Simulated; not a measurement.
# How long does r²SCAN take for BSi2H6Cl?

BSi2H6Cl (SMILES [BH3-][SiH+][SiH2]Cl) has 10 atoms, and is taken here as neutral and with spin multiplicity 1. A run at the r²SCAN-D4/def2-SVP level (98 basis functions) needed 1.8 s, on 2 threads of an Intel Xeon Platinum 8259CL (Cascade Lake). Every run below took under ten seconds.

Neighbour distances include: Si–Cl 2.05 Å, Si–Si 2.34 Å, B–Si 1.96 Å, Si–H 1.47 to 1.49 Å. Single points, computed with an electronic-structure code. Each one ran with 2 threads of an Intel Xeon Platinum 8259CL (Cascade Lake).
- r²SCAN-D4 (def2-SVP, 98 functions; no search from other starts): 1.8 s; energy −1067.15498 hartree, HOMO–LUMO gap 2.74 eV
- HF (STO-3G, 38 functions): 0.28 s; energy −1053.63795 hartree

No ratio is drawn from the two times, since the runs differ in settings.

The r²SCAN-D4/def2-SVP run was launched with `dft run input.yaml --threads 2 --pin off --max-ram 4350MiB --events-out events.jsonl --progress --plain --runs-dir runs`.

Each time is the wall time of a single run on a shared host, where other jobs can slow it. The program was a development build of December 2026, and later builds may differ in speed. Unless noted, its times include a search for a lower state from other starts. The results hold for the settings shown, and need not be converged.
